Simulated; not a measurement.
# The cost of calculations on Si7O15

The system is a supercell of composition Si7O15 with a charge of −2 per cell. A run at the HSE06 level (22 atoms, 1×1×1 shifted k mesh) took 20 s, on 8 threads of an Intel Xeon at 2.5 GHz (Skylake/Cascade Lake), building on an earlier run. Every run below took under a minute.

Cell: 22 atoms, edges of 8.726, 8.726 and 7.186 Å, angles of 65.7°, 65.7° and 48.6°, 16.65 Å³ per atom. Single points with forces, run with an electronic-structure code. Settings: a 1×1×1 shifted k mesh; no spin polarisation. Each one ran with 8 threads of an Intel Xeon at 2.5 GHz (Skylake/Cascade Lake).
- LDA (plane waves to 420 eV with PAW (an earlier set)): 3.5 s; gap 3.95 eV, largest force 0.713 eV/Å
- PBE (plane waves to 550 eV with PAW (an earlier set)): 4.6 s; gap 4.09 eV, largest force 0.007 eV/Å
- r²SCAN (plane waves to 500 eV with PAW (an earlier set)): 10 s; gap 4.65 eV, largest force 0.662 eV/Å
- HSE06 (plane waves to 420 eV with PAW (an earlier set); started from an earlier run; also populations and analysis of states): 20 s; gap 5.72 eV, largest force 0.852 eV/Å

No ratio to PBE is drawn for r²SCAN or HSE06, since the runs differ in settings. From LDA to HSE06 the gap goes from 3.95 to 5.72 eV.

The HSE06 run was launched with `dft run input.yaml --threads 8 --pin off --max-ram 19783MiB --backend cpu --events-out ev --progress --plain --runs-dir out`.

Times are wall-clock times, each measured once on a shared host, where other jobs can slow it. The times of the program are those of a development build of December 2026. Gaps lie between the cell's highest filled and lowest empty level on the k mesh. The 1×1×1 mesh is coarse, and a denser one would cost more. The results hold for the settings shown, and need not be converged.
